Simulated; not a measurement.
# Sc3Ir4P: results and run times by method

The system is a crystal of composition Sc3Ir4P. A run at the r²SCAN level (8 atoms, 10×8×4 k mesh) finished in 9.4 min, on 1 thread of an Intel Xeon at 2.5 GHz (Skylake/Cascade Lake). Every run below took under ten minutes.

Cell: 8 atoms, space group Pmmm, edges of 3.141, 3.606 and 11.845 Å, angles of 90°, 16.77 Å³ per atom. Single points with forces and stress, run with an electronic-structure code. Settings: no spin polarisation. Hardware for each run: 1 thread of an Intel Xeon at 2.5 GHz (Skylake/Cascade Lake).
- PBE (plane waves to 420 eV with PAW; 8×6×2 mesh): 30 s; no gap, pressure 0.0 GPa, largest force 0.260 eV/Å
- r²SCAN (plane waves to 500 eV with PAW; 10×8×4 mesh; also bands on a path, DOS, Bader charges and populations): 9.4 min; no gap, pressure −2.9 GPa, largest force 0.207 eV/Å

No ratio is drawn from the two times, since the runs differ in settings.

The r²SCAN run was launched with `dft run input.yaml --threads 1 --pin off --max-ram 2560MiB --backend cpu --events-out ev --progress --plain --runs-dir out`.

Each time is the wall time of a single run on a host shared with other jobs, which makes it rough. The program was a development build of December 2026, and later builds may differ in speed. The results hold for the settings shown, and need not be converged.
